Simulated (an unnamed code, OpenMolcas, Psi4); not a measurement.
# CH2GeN: results and run times by method

CH2GeN (SMILES N#[C][GeH2]) has 5 atoms, and is taken here as neutral and with spin multiplicity 2. A run at the CCSD(T)/def2-SVPD level (94 basis functions) took 93 s in the unnamed code, on 1 thread of an Arm Neoverse V2.

Neighbour distances: Ge–C 1.91 Å, C–N 1.15 Å, Ge–H 1.53 Å. Single points, run with the unnamed code. Settings: def2-SVPD (94 functions); unrestricted. Each run used 1 thread of an Arm Neoverse V2.

| Method | Energy (hartree) | Correlation energy (hartree) | Wall time | Notes |
| --- | --- | --- | --- | --- |
| PBE | −2170.24028 | – | 8.7 s |  |
| SVWN5 | −2166.70798 | – | 5.1 s |  |
| r²SCAN | −2170.60861 | – | 22 s |  |
| HF | −2168.47406 | – | 7.5 s |  |
| B3LYP | −2170.71663 | – | 12 s |  |
| HSE06 | −2170.29010 | – | 14 s |  |
| PBE0 | −2170.29413 | – | 13 s |  |
| PBE-QIDH | −2169.92463 | – | 16 s | 11 frozen orbitals |
| MP2 | −2168.97561 | −0.50155 | 5.7 s | 11 frozen orbitals |
| RPA@PBE | −2169.20819 | −0.77545 | 19 s | 11 frozen orbitals |
| CCSD(T) | −2169.01087 | −0.53681 | 93 s | 11 frozen orbitals |

No ratio to PBE is drawn for the higher levels, because of different settings or searches for a lower state. MP2 gives 93 % of the correlation energy of CCSD(T).

The geometry is the same as above. Single points, run with Psi4 1.11. Settings: def2-SVPD (94 functions); unrestricted.

| Method | Energy (hartree) | Correlation energy (hartree) | Dipole (D) | Notes |
| --- | --- | --- | --- | --- |
| PBE | −2170.24028 | – | 3.70 | also forces |
| r²SCAN | −2170.60840 | – | 3.82 | also forces |
| HF | −2168.47406 | – | 3.97 | also forces |
| HSE06 | −2170.29571 | – | 3.82 | also forces |
| DSD-PBEP86 | −2169.66170 | – | – | 11 frozen orbitals; density fitting for correlation |
| MP2 | −2168.97561 | −0.50155 | – | 11 frozen orbitals |
| MP3 | −2168.97248 | −0.49842 | – | 11 frozen orbitals |
| CCSD | −2168.98996 | −0.51590 | – | 11 frozen orbitals |

MP2 gives 97 % of the correlation energy of CCSD.

The geometry is the same as above. Single points, computed with OpenMolcas 26.06. Settings: def2-SVPD (94 functions); unrestricted. Each one ran with 1 thread of an Arm Neoverse V1.

| Method | Energy (hartree) | Dipole (D) | Notes |
| --- | --- | --- | --- |
| PBE | −2170.24027 | 3.70 | also forces |
| r²SCAN | −2170.60848 | 3.82 |  |
| HF | −2168.47406 | 3.97 | also forces |
| B3LYP | −2170.71662 | 3.83 | also forces |

No ratio to PBE is drawn for r²SCAN or B3LYP, because of different settings or possibly different loads on the hosts.

The CCSD(T) run was launched with `dft run job.yaml --threads 1 --pin off --max-ram 3480MiB --events-out events.jsonl --progress --plain --runs-dir runs`.

Each time is the wall time of a single run on a host shared with other jobs, which makes it rough. The times of the unnamed code are those of a development build of December 2026. Unless noted, its times include a search for a lower state from other starts. Results belong to these settings; their convergence is not shown here.
